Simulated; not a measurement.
GeSi15C16 at 3 levels of theory: results, times and hardware

The system is a supercell of composition GeSi15C16. A run at the HSE06 level (32 atoms, 1×1×1 shifted k mesh) needed 12 s, on 8 threads of an Arm Neoverse V2, building on an earlier run. Every run below took under a minute.

Cell: 32 atoms, edges of 6.188, 6.188 and 10.129 Å, angles of 90°, 90° and 120°, 10.50 Å³ per atom. Single points with forces, run with an electronic-structure code. Settings: a 1×1×1 shifted k mesh; no spin polarisation. Each run used 8 threads of an Arm Neoverse V2.

Method  Basis                         Gap (eV)  Largest force (eV/Å)  Wall time  Notes
PBE     PAW (an earlier set), 550 eV  4.21      0.018                 1.8 s
r²SCAN  PAW (an earlier set), 500 eV  4.68      0.088                 2.6 s
HSE06   PAW (an earlier set), 420 eV  –         0.123                 12 s       started from an earlier run; also populations and analysis of states

No ratio to PBE is drawn for r²SCAN or HSE06, since the runs differ in settings. At one k point in this cell, the results of HSE06 may be off.

The HSE06 run was launched with:
    dft run input.yaml --threads 8 --pin off --max-ram 19783MiB --backend cpu --events-out ev --progress --plain --runs-dir out

Each time is the wall time of a single run on a shared host, where other jobs can slow it. The program was a development build of December 2026, and later builds may differ in speed. Gaps lie between the cell's highest filled and lowest empty level on the k mesh. The 1×1×1 mesh is coarse, and a denser one would cost more. Results belong to these settings; their convergence is not shown here.
